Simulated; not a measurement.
The cost of calculations on CH5FOSi

CH5FOSi (SMILES OC(F)[SiH3]) has 9 atoms, and is taken here as neutral and with spin multiplicity 1. A run at the CCSD(T)/def2-TZVPP level (205 basis functions) finished in 1.7 min, on 2 threads of an Arm Neoverse V1.

Neighbour distances include: Si–C 1.91 Å, C–F 1.40 Å, C–O 1.38 Å, Si–H 1.48 Å. Single points, run with an electronic-structure code. Each one ran with 2 threads of an Arm Neoverse V1.

Method     Basis                       Energy (hartree)  Correlation energy (hartree)  HOMO–LUMO gap (eV)  Dipole (D)  Wall time  Notes
BLYP-D4    def2-TZVPP (205 functions)  −505.72389        –                             6.55                –           2.5 s
revPBE-D4  def2-TZVPP (205 functions)  −505.64241        –                             6.62                –           2.4 s
B97M-V     def2-TZVPP (205 functions)  −505.61970        –                             7.23                –           11 s
r²SCAN-D4  def2-TZVPP (205 functions)  −505.62787        –                             7.45                1.72        6.0 s      also forces
BHLYP-D4   def2-TZVPP (205 functions)  −505.66446        –                             11.17               –           3.3 s
HSE06-D4   def2-TZVPP (205 functions)  −505.39715        –                             8.20                –           3.6 s
PBE0-D4    def2-TZVPP (205 functions)  −505.41396        –                             8.98                –           3.3 s
PBE-QIDH   def2-TZVPP (205 functions)  −505.29644        –                             –                   –           6.5 s      8 frozen orbitals
MP2        def2-QZVPP (391 functions)  −504.96920        −0.85057                      –                   –           22 s       8 frozen orbitals
RPA@PBE    def2-TZVPP (205 functions)  −505.32158        −1.27720                      –                   –           6.0 s      8 frozen orbitals
CCSD(T)    def2-TZVPP (205 functions)  −504.94628        −0.84651                      –                   –           1.7 min    8 frozen orbitals

At the same numerical settings on the same kind of machine, PBE-QIDH/def2-TZVPP took about 2.6 times as long as BLYP-D4/def2-TZVPP, RPA@PBE/def2-TZVPP about 2.5 times and CCSD(T)/def2-TZVPP about 41 times. No ratio to BLYP-D4/def2-TZVPP is drawn for r²SCAN-D4/def2-TZVPP or MP2/def2-QZVPP, since the runs differ in settings.

The CCSD(T)/def2-TZVPP run was launched with:
    dft run in.yaml --threads 2 --pin off --events-out ev --progress --plain --max-ram 4352MiB

Each time is the wall time of a single run on a shared host, where other jobs can slow it. The times of the program are those of a development build of December 2026. Unless noted, its times include a search for a lower state from other starts. The results hold for the settings shown, and need not be converged.
